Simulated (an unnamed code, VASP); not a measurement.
# Timings for Ga4Sb3P: PBE, HSE06 and more

The system is a crystal of composition Ga4Sb3P. A run at the HSE06 level (8 atoms, 4×2×2 k mesh) finished in 2.4 min in the unnamed code, on 4 threads of an Intel Xeon Platinum 8259CL (Cascade Lake).

Cell: 8 atoms, space group Amm2, edges of 4.221, 7.309 and 7.309 Å, angles of 70.6°, 90° and 90°, 26.58 Å³ per atom. Single points with forces, stress and bands on a path, run with the unnamed code. Settings: no spin polarisation. Hardware for each run: 4 threads of an Intel Xeon Platinum 8259CL (Cascade Lake).
- PBE (plane waves to 420 eV with PAW; 6×4×4 mesh; also fields on a grid): 20 s; no gap, pressure 2.0 GPa, largest force 0.049 eV/Å
- r²SCAN (plane waves to 500 eV with PAW; 6×4×4 mesh): 18 s; gap 0.06 eV, pressure 0.0 GPa, largest force 0.001 eV/Å
- HSE06 (plane waves to 420 eV with PAW; 4×2×2 mesh): 2.4 min; gap 0.15 eV, pressure 0.1 GPa, largest force 0.101 eV/Å

No ratio to PBE is drawn for r²SCAN or HSE06, since the runs differ in settings.

Starting cell: 8 atoms, space group Amm2, edges of 4.274, 7.398 and 7.398 Å, angles of 70.6°, 90° and 90°, 27.58 Å³ per atom. Relaxation of cell and atoms, run with VASP 6.6.1. Settings: plane waves to 600 eV with PAW (Ga_d, P, Sb); a 6×4×4 k mesh; no spin polarisation; r²SCAN with 1 MPI rank on an Intel Xeon. Result: relaxed volume 26.59 Å³/atom, gap 0.06 eV.

r²SCAN includes a first step with PBE.

The HSE06 run was launched with `dft run input.yaml --threads 4 --pin off --max-ram 6451MiB --backend cpu --events-out ev --progress --plain --runs-dir out`.

Each time is the wall time of a single run on a shared host, where other jobs can slow it. The unnamed code was a development build of December 2026, and later builds may differ in speed. Gaps are read on the k mesh, which can miss the band edges. Results belong to these settings; their convergence is not shown here.
